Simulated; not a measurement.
# The cost of calculations on CH10AlNSi

CH10AlNSi (SMILES [CH3][AlH2-][NH2+][SiH3]) has 14 atoms, and is taken here as neutral and with spin multiplicity 1. A run at the MP2/def2-TZVPP level (286 basis functions) needed 5.4 s, on 2 threads of an Intel Xeon 6975P-C (Granite Rapids). Every run below took under ten seconds.

Neighbour distances include: Si–N 1.80 Å, Al–N 2.09 Å, Al–C 1.98 Å, Si–H 1.48 to 1.49 Å. Single points, run with an electronic-structure code. Each one ran with 2 threads of an Intel Xeon 6975P-C (Granite Rapids).

| Method | Basis | Energy (hartree) | Correlation energy (hartree) | Wall time | Notes |
| --- | --- | --- | --- | --- | --- |
| MP2 | def2-TZVPP (286 functions) | −629.71692 | −0.63340 | 5.4 s | 12 frozen orbitals |
| CCSD(T) | def2-SVP (114 functions) | −629.37602 | −0.59190 | 5.4 s | 12 frozen orbitals |

No cost ratio is given, since the runs differ in settings.

Another geometry was used too. Neighbour distances include: Si–N 1.78 Å, Al–N 2.08 Å, Al–C 2.00 Å, Si–H 1.45 to 1.47 Å. Single point, computed with an electronic-structure code. Settings: def2-SVP (114 functions); no search from other starts. r²SCAN-D4 took 1.1 s on 2 threads of an Intel Xeon 6975P-C (Granite Rapids). Result: energy −630.46294 hartree, HOMO–LUMO gap 5.43 eV.

The MP2/def2-TZVPP run was launched with `dft run input.yaml --threads 2 --pin off --max-ram 4350MiB --events-out events.jsonl --progress --plain --runs-dir runs`.

Times are wall-clock times, each measured once on a host shared with other jobs, which makes it rough. The times of the program are those of a development build of December 2026. Unless noted, its times include a search for a lower state from other starts. Results belong to these settings; their convergence is not shown here.
